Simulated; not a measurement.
The cost of calculations on As3P5

As3P5 has 8 atoms, and is taken here as neutral and with spin multiplicity 3, which need not be its ground state. A run at the PBE0-D4/def2-TZVPD level (377 basis functions) took 91 s, on 4 threads of an Arm Neoverse V2. Every run below took under five minutes.

Neighbour distances: As–As 2.50 to 2.52 Å, As–P 2.29 to 2.43 Å, P–P 2.16 to 2.26 Å. Single points, run with an electronic-structure code. Settings: def2-TZVPD (377 functions); unrestricted; no search from other starts. Each run used 4 threads of an Arm Neoverse V2.

Method     Energy (hartree)  Wall time  Notes
PBE-D4     −8412.81433       38 s       started from an earlier run
r²SCAN-D4  −8414.39813       77 s       started from an earlier run
PBE0-D4    −8413.11582       91 s

No ratio to PBE-D4 is drawn for r²SCAN-D4 or PBE0-D4, because of different settings or a start from an earlier run.

The PBE0-D4 run was launched with:
    dft run in.yaml --threads 4 --pin off --events-out ev --progress --plain --max-ram 6963MiB

Each time is the wall time of a single run on a host shared with other jobs, which makes it rough. The times of the program are those of a development build of December 2026. Results belong to these settings; their convergence is not shown here.
